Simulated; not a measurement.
# CH5KSSn: results and run times by method

CH5KSSn has 9 atoms, and is taken here as neutral and with spin multiplicity 1. A run at the r²SCAN-D4/def2-SVP level (107 basis functions) needed 7.2 s, on 2 threads of an Intel Xeon at 2.5 GHz (Skylake/Cascade Lake). Every run below took under ten seconds.

Neighbour distances include: K–Sn 3.55 Å, Sn–S 2.58 Å, Sn–C 2.25 Å, K–S 2.90 Å. Single points, run with an electronic-structure code. Each one ran with 2 threads of an Intel Xeon at 2.5 GHz (Skylake/Cascade Lake).
- r²SCAN-D4 (def2-SVP, 107 functions; no search from other starts; core potential): 7.2 s; energy −1253.33893 hartree
- HF (STO-3G, 59 functions): 2.5 s; energy −6989.89676 hartree

No ratio is drawn from the two times, since the runs differ in settings.

The r²SCAN-D4/def2-SVP run was launched with `dft run input.yaml --threads 2 --pin off --max-ram 4350MiB --events-out events.jsonl --progress --plain --runs-dir runs`.

Times are wall-clock times, each measured once on a host shared with other jobs, which makes it rough. The times of the program are those of a development build of December 2026. Unless noted, its times include a search for a lower state from other starts. Results belong to these settings; their convergence is not shown here.
